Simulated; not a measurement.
# Timings for C2H5NS2: HF and PBE0

C2H5NS2 (SMILES NC1SC1S) has 10 atoms, and is taken here as neutral and with spin multiplicity 1. A geometry optimisation at the PBE0-D4/6-31G* level (93 basis functions) needed 39 s, on 1 thread of an Intel Xeon Platinum 8488C (Sapphire Rapids). Every run below took under a minute.

Neighbour distances at the start include: C–S 1.67 to 1.74 Å, C–N 1.42 Å, C–C 1.55 Å, S–H 1.35 Å. Geometry optimisations, run with an electronic-structure code.

| Method | Basis | Energy (hartree) | Dipole (D) | Wall time | Hardware |
| --- | --- | --- | --- | --- | --- |
| HF | def2-SVP (103 functions) | −927.76753 | 0.78 | 9.0 s | 2 threads, Intel Xeon 6975P-C (Granite Rapids) |
| PBE0-D4 | 6-31G* (93 functions) | −929.86599 | 0.95 | 39 s | 1 thread, Intel Xeon Platinum 8488C (Sapphire Rapids) |

No cost ratio is given, since the runs differ in hardware and settings.

The PBE0-D4/6-31G* run was launched with `dft run input.yaml --threads 1 --pin off --max-ram 2048MiB --backend cpu --events-out ev --progress --plain --runs-dir out`.

Times are wall-clock times, each measured once on a shared host, where other jobs can slow it. The times of the program are those of a development build of December 2026. Unless noted, its times include a search for a lower state from other starts. Results belong to these settings; their convergence is not shown here.
